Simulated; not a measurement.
# The cost of calculations on MgGeNH2Br

MgGeNH2Br has 6 atoms, and is taken here as neutral and with spin multiplicity 3, which need not be its ground state. A run at the PBE0/def2-TZVPD level (201 basis functions) finished in 17 s, on 2 threads of an Arm Neoverse V2. Every run below took under a minute.

Neighbour distances include: Mg–Br 2.36 Å, Mg–Ge 2.84 Å, Ge–N 1.80 Å, Mg–N 1.94 Å. Single point, computed with an electronic-structure code. Settings: def2-TZVPD (201 functions); unrestricted. PBE0 took 17 s on 2 threads of an Arm Neoverse V2. Result: energy −4906.49712 hartree.

Another geometry was used too. Neighbour distances include: Mg–Br 2.36 Å, Mg–Ge 2.83 Å, Ge–N 1.81 Å, Mg–N 1.95 Å. Single point, run with an electronic-structure code. Settings: def2-SVP (106 functions); unrestricted; no search from other starts. r²SCAN-D4 took 4.5 s on 2 threads of an Arm Neoverse V2. Result: energy −4906.45013 hartree.

The PBE0/def2-TZVPD run was launched with `dft run input.yaml --threads 2 --pin off --max-ram 4350MiB --events-out events.jsonl --progress --plain --runs-dir runs`.

Times are wall-clock times, each measured once on a shared host, where other jobs can slow it. The program was a development build of December 2026, and later builds may differ in speed. Unless noted, its times include a search for a lower state from other starts. The results hold for the settings shown, and need not be converged.
